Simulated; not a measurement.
# What HF and r²SCAN cost for CH3CuGeSi

CH3CuGeSi (SMILES C=[Si]=[Ge+][CuH-]) has 7 atoms, and is taken here as neutral and with spin multiplicity 1. A run at the r²SCAN-D4/def2-SVP level (110 basis functions) took 1.4 s, on 2 threads of an Intel Xeon 6975P-C (Granite Rapids). Every run below took under ten seconds.

Neighbour distances include: Cu–Ge 2.61 Å, Ge–Si 2.29 Å, Si–C 1.76 Å, Cu–H 1.55 Å. Single points, run with an electronic-structure code. Hardware for each run: 2 threads of an Intel Xeon 6975P-C (Granite Rapids).

| Method | Basis | Energy (hartree) | HOMO–LUMO gap (eV) | Wall time | Notes |
| --- | --- | --- | --- | --- | --- |
| r²SCAN-D4 | def2-SVP (110 functions) | −4046.11844 | 0.27 | 1.4 s | no search from other starts |
| HF | STO-3G (53 functions) | −3996.62600 | – | 3.6 s |  |

No cost ratio is given, since the runs differ in settings.

The r²SCAN-D4/def2-SVP run was launched with `dft run input.yaml --threads 2 --pin off --max-ram 4350MiB --events-out events.jsonl --progress --plain --runs-dir runs`.

Times are wall-clock times, each measured once on a host shared with other jobs, which makes it rough. The program was a development build of December 2026, and later builds may differ in speed. Unless noted, its times include a search for a lower state from other starts. The results hold for the settings shown, and need not be converged.
